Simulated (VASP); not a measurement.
# The cost of calculations on LiRhIn

The system is a crystal of composition LiRhIn. A run at the r²SCAN level (6 atoms, 6×6×4 k mesh) took 5.2 min in VASP, with 1 MPI rank on an AMD EPYC 7R13 (Zen 3). Every run below took under ten minutes.

Cell: 6 atoms, space group P6_3/mmc, edges of 4.342, 4.342 and 5.703 Å, angles of 90°, 90° and 120°, 15.52 Å³ per atom. Single points with forces and stress, run with VASP 6.6.1. Settings: a 6×6×4 k mesh; no spin polarisation.
- PBEsol (plane waves to 750 eV with PAW (In_d, Li_sv, Rh_pv)): 2.1 min with 1 MPI rank on an Intel Xeon; no gap, pressure −5.2 GPa
- r²SCAN (plane waves to 520 eV with PAW (In_d, Li_sv, Rh_pv)): 5.2 min with 1 MPI rank on an AMD EPYC 7R13 (Zen 3); no gap

No cost ratio is given, since the runs differ in hardware and settings. The time of r²SCAN includes a first step with PBE, which took 47 s.

Each step of the r²SCAN run was launched with `mpirun -np 1 vasp_std > vasp.out`.

Each time is the wall time of a single run on a shared host, where other jobs can slow it. The results hold for the settings shown, and need not be converged.
